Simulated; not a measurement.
# The cost of calculations on In16P15F

The system is a supercell of composition In16P15F. A run at the HSE06 level (32 atoms, 1×1×1 shifted k mesh) finished in 10 s, on one NVIDIA H100 GPU and 2 threads of an AMD EPYC 7R13 (Zen 3), building on an earlier run. Every run below took under a minute.

Cell: 32 atoms, edges of 10.233 Å, angles of 109.5°, 25.78 Å³ per atom. Single points with forces, run with an electronic-structure code. Settings: a 1×1×1 shifted k mesh; no spin polarisation. Each run used one NVIDIA H100 GPU and 2 threads of an AMD EPYC 7R13 (Zen 3).

| Method | Basis | Gap (eV) | Largest force (eV/Å) | Wall time | Notes |
| --- | --- | --- | --- | --- | --- |
| PBE | PAW (an earlier set), 550 eV | 1.69 | 0.010 | 2.6 s |  |
| r²SCAN | PAW (an earlier set), 500 eV | 1.94 | 0.163 | 3.9 s |  |
| HSE06 | PAW (an earlier set), 420 eV | 2.34 | 0.179 | 10 s | started from an earlier run; also populations and analysis of states |

No ratio to PBE is drawn for r²SCAN or HSE06, since the runs differ in settings. At one k point in this cell, the results of HSE06 may be off.

Times are wall-clock times, each measured once on a host shared with other jobs, which makes it rough. Other jobs may have used the GPU too. The times of the program are those of a development build of December 2026. Gaps lie between the cell's highest filled and lowest empty level on the k mesh. The 1×1×1 mesh is coarse, and a denser one would cost more. Results belong to these settings; their convergence is not shown here.
